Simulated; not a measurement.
# BeSiH at 10 levels of theory: results, times and hardware

BeSiH has 3 atoms, and is taken here as neutral and with spin multiplicity 6, which need not be its ground state. A run at the CCSD(T)/def2-QZVPP level (136 basis functions) took 22 s, on 4 threads of an Arm Neoverse V1.

Neighbour distances: Be–Si 2.08 Å, Si–H 1.49 Å. Single points, computed with an electronic-structure code. Settings: def2-QZVPP (136 functions); unrestricted.

| Method | Energy (hartree) | Correlation energy (hartree) | Wall time | Hardware | Notes |
| --- | --- | --- | --- | --- | --- |
| BLYP | −304.46841 | – | 8.0 s | 1 thread, Arm Neoverse V1 |  |
| PBE | −304.30447 | – | 7.5 s | 1 thread, Arm Neoverse V1 |  |
| B97M-V | −304.42179 | – | 37 s | 1 thread, Arm Neoverse V1 |  |
| r²SCAN | −304.45448 | – | 19 s | 1 thread, Arm Neoverse V1 |  |
| HF | −303.85727 | – | 5.5 s | 1 thread, Arm Neoverse V1 |  |
| B3LYP | −304.49884 | – | 11 s | 1 thread, Arm Neoverse V1 |  |
| PBE0 | −304.33393 | – | 7.0 s | 1 thread, Arm Neoverse V1 |  |
| ωB97M-V | −304.42438 | – | 27 s | 1 thread, Arm Neoverse V1 |  |
| B2PLYP | −304.32767 | – | 12 s | 1 thread, Arm Neoverse V1 | 6 frozen orbitals |
| CCSD(T) | −303.97070 | −0.11342 | 22 s | 4 threads, Arm Neoverse V1 | 6 frozen orbitals |

No ratio to PBE is drawn for the higher levels, because of different hardware or searches for a lower state.

The CCSD(T) run was launched with `dft run in.yaml --threads 4 --pin off --events-out ev --progress --plain --max-ram 9574MiB`.

Each time is the wall time of a single run on a shared host, where other jobs can slow it. The program was a development build of December 2026, and later builds may differ in speed. Unless noted, its times include a search for a lower state from other starts. Results belong to these settings; their convergence is not shown here.
